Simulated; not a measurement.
# Ga16SiAs16: results and run times by method

The system is a supercell of composition Ga16SiAs16 with a charge of +3 per cell. A run at the HSE06 level (33 atoms, 1×1×1 shifted k mesh) finished in 81 s, on one NVIDIA H100 GPU and 2 threads of an AMD EPYC 7R13 (Zen 3), building on an earlier run. Every run below took under five minutes.

Cell: 33 atoms, edges of 9.812 Å, angles of 109.5°, 22.04 Å³ per atom. Single points with forces, run with an electronic-structure code. Settings: a 1×1×1 shifted k mesh; spin-polarised; total moment held. Each one ran with one NVIDIA H100 GPU and 2 threads of an AMD EPYC 7R13 (Zen 3).

| Method | Basis | Gap (eV) | Largest force (eV/Å) | Net moment (μB) | Wall time | Notes |
| --- | --- | --- | --- | --- | --- | --- |
| PBE | PAW (an earlier set), 550 eV | 0.05 | 0.007 | 1.00 | 5.2 s |  |
| r²SCAN | PAW (an earlier set), 500 eV | 0.07 | 0.093 | 1.00 | 6.5 s |  |
| HSE06 | PAW (an earlier set), 420 eV | – | 0.085 | – | 81 s | started from an earlier run; also populations, field gradients and analysis of states |

No ratio to PBE is drawn for r²SCAN or HSE06, since the runs differ in settings. At one k point in this cell, the results of HSE06 may be off.

Times are wall-clock times, each measured once on a shared host, where other jobs can slow it. Other jobs may have used the GPU too. The times of the program are those of a development build of December 2026. With spin, its times can include a search for a lower state. Gaps lie between the cell's highest filled and lowest empty level on the k mesh. The 1×1×1 mesh is coarse, and a denser one would cost more. The results hold for the settings shown, and need not be converged.
